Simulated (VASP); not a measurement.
# What PBE and HSE06 cost for PtS2

The system is a periodic cell of composition PtS2. A run at the HSE06 level (24 atoms, 1×1×1 k mesh) took 6.0 min in VASP, on one NVIDIA H100 GPU and 1 MPI rank on an AMD EPYC 7R13 (Zen 3).

Cell: 24 atoms, space group P-3m1, edges of 7.142, 7.142 and 9.541 Å, angles of 90°, 90° and 120°, 17.56 Å³ per atom. Single point with forces, stress and populations, run with VASP 6.6.1. Settings: plane waves to 520 eV with PAW (Pt, S); a 1×1×1 k mesh; spin-polarised. HSE06 (PRECFOCK = Fast) took 6.0 min on one NVIDIA H100 GPU and 1 MPI rank on an AMD EPYC 7R13 (Zen 3). Result: pressure 3.7 GPa, largest force 0.083 eV/Å.

The time of HSE06 includes a first step with PBE, which took 76 s.

Another cell: 24 atoms, space group P-3m1, edges of 7.170, 7.170 and 9.843 Å, angles of 90°, 90° and 120°, 18.26 Å³ per atom. Single point with forces and stress, run with VASP 6.6.1. Settings: plane waves to 500 eV with PAW (Pt, S); a 4×4×4 k mesh; no spin polarisation. PBE-D3(BJ) took 10 min with 1 MPI rank on an AMD EPYC (Zen 5). Result: gap 0.50 eV, pressure −2.0 GPa, largest force 0.037 eV/Å.

Each step of the HSE06 run was launched with `mpirun -np 1 vasp_gam > vasp.out`.

Each time is the wall time of a single run on a shared host, where other jobs can slow it. Other jobs may have used the GPU too. Gaps are read on the k mesh, which can miss the band edges. The 1×1×1 mesh is coarse, and a denser one would cost more. The results hold for the settings shown, and need not be converged.
